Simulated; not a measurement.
# What LDA and CCSD(T) cost for CH5BN2O

CH5BN2O (SMILES NBNC=O) has 10 atoms, and is taken here as neutral and with spin multiplicity 1. A run at the CCSD(T)/def2-TZVPP level (225 basis functions) took 4.7 min, on 2 threads of an Arm Neoverse N1. Every run below took under five minutes.

Neighbour distances include: C–O 1.20 Å, C–N 1.37 Å, B–N 1.40 to 1.44 Å, N–H 1.00 to 1.01 Å. Single points, run with an electronic-structure code. Hardware for each run: 2 threads of an Arm Neoverse N1.

| Method | Basis | Energy (hartree) | Correlation energy (hartree) | HOMO–LUMO gap (eV) | Dipole (D) | Wall time | Notes |
| --- | --- | --- | --- | --- | --- | --- | --- |
| LDA | def2-TZVPP (225 functions) | −248.80717 | – | 4.50 | – | 2.6 s |  |
| revPBE-D4 | def2-TZVPP (225 functions) | −250.83004 | – | 4.66 | – | 4.4 s |  |
| B97M-V | def2-TZVPP (225 functions) | −250.85450 | – | 5.47 | – | 20 s |  |
| r²SCAN-D4 | def2-TZVPP (225 functions) | −250.74920 | – | 5.22 | 4.99 | 11 s | also forces |
| CAM-B3LYP-D4 | def2-TZVPP (225 functions) | −250.78402 | – | 9.98 | – | 7.0 s |  |
| HSE06-D4 | def2-TZVPP (225 functions) | −250.58689 | – | 6.55 | – | 6.5 s |  |
| PBE0-D4 | def2-TZVPP (225 functions) | −250.60011 | – | 7.34 | – | 5.5 s |  |
| B2PLYP | def2-TZVPP (225 functions) | −250.69399 | – | – | – | 11 s | 5 frozen orbitals |
| MP2 | def2-QZVPP (435 functions) | −250.40418 | −0.96866 | – | – | 47 s | 5 frozen orbitals |
| RPA@PBE | def2-TZVPP (225 functions) | −250.80160 | −1.43416 | – | – | 12 s | 5 frozen orbitals |
| CCSD(T) | def2-TZVPP (225 functions) | −250.38930 | −0.96560 | – | – | 4.7 min | 5 frozen orbitals |

At the same numerical settings on the same kind of machine, B2PLYP/def2-TZVPP took about 4.3 times as long as LDA/def2-TZVPP, RPA@PBE/def2-TZVPP about 4.5 times and CCSD(T)/def2-TZVPP about 110 times. No ratio to LDA/def2-TZVPP is drawn for r²SCAN-D4/def2-TZVPP or MP2/def2-QZVPP, since the runs differ in settings.

The CCSD(T)/def2-TZVPP run was launched with `dft run in.yaml --threads 2 --pin off --events-out ev --progress --plain --max-ram 4352MiB`.

Times are wall-clock times, each measured once on a shared host, where other jobs can slow it. The program was a development build of December 2026, and later builds may differ in speed. Unless noted, its times include a search for a lower state from other starts. Results belong to these settings; their convergence is not shown here.
